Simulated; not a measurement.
# Timings for Si70PN96: PBE and r²SCAN

The system is a supercell of composition Si70PN96 with a charge of −2 per cell. A run at the r²SCAN level (167 atoms, 1×1×1 k mesh) took 45 s, on 8 threads of an AMD EPYC 9R45 (Zen 5).

Cell: 167 atoms, edges of 13.273, 13.273 and 11.705 Å, angles of 90°, 90° and 120°, 10.69 Å³ per atom. Single points with forces, run with an electronic-structure code. Settings: a 1×1×1 k mesh; spin-polarised; total moment held.

| Method | Basis | Gap (eV) | Largest force (eV/Å) | Net moment (μB) | Wall time | Hardware | Notes |
| --- | --- | --- | --- | --- | --- | --- | --- |
| PBE | PAW (an earlier set), 420 eV | 0.20 | 0.015 | 1.00 | 8.6 s | 8 threads, AMD EPYC 9R45 (Zen 5) | started from an earlier run |
| r²SCAN | PAW (an earlier set), 500 eV | 0.40 | 0.605 | 1.00 | 45 s | 8 threads, AMD EPYC 9R45 (Zen 5) |  |
| r²SCAN | PAW (an earlier set), 500 eV | 0.40 | 0.605 | 1.00 | 8.9 s | 1 × NVIDIA H100 + 4 threads, AMD EPYC 7R13 (Zen 3) |  |

No ratio to PBE is drawn for r²SCAN (CPU) or r²SCAN (GPU), since the runs differ in hardware or settings.

The r²SCAN (CPU) run was launched with `dft run input.yaml --threads 8 --pin off --max-ram 19783MiB --backend cpu --events-out ev --progress --plain --runs-dir out`.

Each time is the wall time of a single run on a host shared with other jobs, which makes it rough. Other jobs may have used the GPU too. The program was a development build of December 2026, and later builds may differ in speed. With spin, its times can include a search for a lower state. Gaps lie between the cell's highest filled and lowest empty level on the k mesh. The results hold for the settings shown, and need not be converged.
